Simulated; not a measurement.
# How long does r²SCAN take for GaB2H6O2?

GaB2H6O2 has 11 atoms, and is taken here with a charge of +1 and with spin multiplicity 1. A run at the r²SCAN-D4/def2-SVP level (118 basis functions) took 2.5 s, on 2 threads of an Arm Neoverse V2.

Neighbour distances include: Ga–O 2.29 to 2.30 Å, Ga–B 2.11 Å, B–O 1.36 Å, Ga–H 1.58 Å. Single points, run with an electronic-structure code. Each run used 2 threads of an Arm Neoverse V2.
- r²SCAN-D4 (def2-SVP, 118 functions; no search from other starts): 2.5 s; energy −2127.90736 hartree, HOMO–LUMO gap 4.11 eV
- HF (STO-3G, 44 functions): 0.26 s; energy −2100.74753 hartree

No ratio is drawn from the two times, since the runs differ in settings.

The r²SCAN-D4/def2-SVP run was launched with `dft run input.yaml --threads 2 --pin off --max-ram 4350MiB --events-out events.jsonl --progress --plain --runs-dir runs`.

Each time is the wall time of a single run on a host shared with other jobs, which makes it rough. The program was a development build of December 2026, and later builds may differ in speed. Unless noted, its times include a search for a lower state from other starts. Results belong to these settings; their convergence is not shown here.
